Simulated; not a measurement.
# How long does r²SCAN take for InGa4Al3P8?

The system is a crystal of composition InGa4Al3P8. A relaxation of cell and atoms at the r²SCAN level (16 atoms, 6×6×4 k mesh) finished in 6.6 min, on 2 threads of a virtual AMD Turin (Zen 5).

Starting cell: 16 atoms, space group R3m, edges of 7.804, 7.804 and 7.813 Å, angles of 60°, 21.04 Å³ per atom. Relaxation of cell and atoms, run with an electronic-structure code. Settings: plane waves to 500 eV with PAW; a 6×6×4 k mesh; no spin polarisation. r²SCAN took 6.6 min on 2 threads of a virtual AMD Turin (Zen 5). Result: relaxed volume 21.02 Å³/atom, gap 1.77 eV.

Starting cell: 16 atoms, space group R3m, edges of 7.785, 7.785 and 7.793 Å, angles of 60°, 20.89 Å³ per atom. Relaxation of cell and atoms, run with an electronic-structure code. Settings: plane waves to 420 eV with PAW; a 6×6×4 k mesh; no spin polarisation. PBEsol took 5.9 min on 2 threads of an Intel Xeon Platinum 8259CL (Cascade Lake). Result: relaxed volume 20.87 Å³/atom, gap 1.36 eV.

The r²SCAN run was launched with `dft run input.yaml --threads 2 --pin off --max-ram 5120MiB --backend cpu --events-out ev --progress --plain --runs-dir out`.

Times are wall-clock times, each measured once on a shared host, where other jobs can slow it. The times of the program are those of a development build of December 2026. Gaps are read on the k mesh, which can miss the band edges. Results belong to these settings; their convergence is not shown here.
